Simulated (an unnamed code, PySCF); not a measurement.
C2H7NOSi at 8 levels of theory: results, times and hardware

C2H7NOSi (SMILES CC=N[SiH2]O) has 12 atoms, and is taken here as neutral and with spin multiplicity 1.

Neighbour distances include: Si–O 1.66 Å, Si–N 1.75 Å, C–N 1.27 Å, C–C 1.49 Å. NMR calculations, run with PySCF 2.14.0 (with in-house routines). Settings: pcSseg-2 (285 functions); density fitting. Each one ran with 1 thread of an Arm Neoverse V2.

Method    Mean C shielding (ppm)  Mean H shielding (ppm)  HOMO–LUMO gap (eV)  Wall time
B97-D     73.3                    27.55                   4.04                42 s
PBE       70.5                    27.26                   3.92                41 s
B3LYP     69.9                    27.56                   5.93                34 s
PBE0      74.4                    27.39                   6.39                34 s
mPW1PW91  73.8                    27.46                   6.41                34 s

On like hardware and at like settings, PBE0 took about 0.82 times as long as PBE. A ratio under one can come from fewer iterations or a quieter host.

Another geometry was used too. Neighbour distances include: Si–O 1.66 Å, Si–N 1.75 Å, C–N 1.27 Å, C–C 1.50 Å. Single points, run with the unnamed code. Hardware for each run: 2 threads of an Arm Neoverse V2.

Method   Basis                       Energy (hartree)  Correlation energy (hartree)  Notes
MP2      def2-TZVPP (264 functions)  −499.11057        −0.89708                      9 frozen orbitals
CCSD(T)  def2-SVP (109 functions)    −498.64562        −0.79245                      9 frozen orbitals

Another geometry was used too. Neighbour distances include: Si–O 1.62 Å, Si–N 1.73 Å, C–N 1.25 Å, C–C 1.49 Å. Single point, run with the unnamed code. Settings: def2-SVP (109 functions); no search from other starts. r²SCAN-D4 result: energy −499.53004 hartree.

The MP2/def2-TZVPP run was launched with:
    dft run input.yaml --threads 2 --pin off --max-ram 4350MiB --events-out events.jsonl --progress --plain --runs-dir runs

Times are wall-clock times, each measured once on a shared host, where other jobs can slow it. The unnamed code was a development build of December 2026. Results belong to these settings; their convergence is not shown here.
